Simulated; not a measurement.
C2H8BNO at 8 levels of theory: results, times and hardware

C2H8BNO (SMILES CB(O)CN) has 13 atoms, and is taken here as neutral and with spin multiplicity 1. A run at the CCSD(T)/def2-TZVPP level (267 basis functions) finished in 3.2 min, on 4 threads of an Arm Neoverse V1. Every run below took under five minutes.

Neighbour distances include: B–O 1.36 Å, C–N 1.46 Å, B–C 1.56 to 1.58 Å, O–H 0.96 Å. Single points, run with an electronic-structure code. Each run used 4 threads of an Arm Neoverse V1.

Method     Basis                       Energy (hartree)  Correlation energy (hartree)  HOMO–LUMO gap (eV)  Dipole (D)  Wall time  Notes
PBE-D4     def2-TZVPP (267 functions)  −235.71115        –                             4.88                2.01        2.6 s      also forces
r²SCAN-D4  def2-TZVPP (267 functions)  −235.87428        –                             5.60                2.04        4.6 s      also forces
B3LYP-D4   def2-TZVPP (267 functions)  −236.03508        –                             6.93                2.08        4.3 s      also forces
PBE0-D4    def2-TZVPP (267 functions)  −235.73639        –                             7.44                –           2.6 s
ωB97X-V    def2-TZVPP (267 functions)  −235.93798        –                             11.78               –           7.5 s
B2PLYP     def2-TZVPP (267 functions)  −235.81314        –                             –                   –           5.5 s      5 frozen orbitals
MP2        def2-QZVPP (525 functions)  −235.52844        −0.97079                      –                   –           28 s       5 frozen orbitals
CCSD(T)    def2-TZVPP (267 functions)  −235.53006        −0.98382                      –                   –           3.2 min    5 frozen orbitals

With matching settings and hardware, r²SCAN-D4/def2-TZVPP took about 1.8 times as long as PBE-D4/def2-TZVPP, and B3LYP-D4/def2-TZVPP about 1.7 times. No ratio to PBE-D4/def2-TZVPP is drawn for the other higher levels, since the runs differ in settings.

The CCSD(T)/def2-TZVPP run was launched with:
    dft run in.yaml --threads 4 --pin off --events-out ev --progress --plain --max-ram 10444MiB

Times are wall-clock times, each measured once on a shared host, where other jobs can slow it. The program was a development build of December 2026, and later builds may differ in speed. Unless noted, its times include a search for a lower state from other starts. Results belong to these settings; their convergence is not shown here.
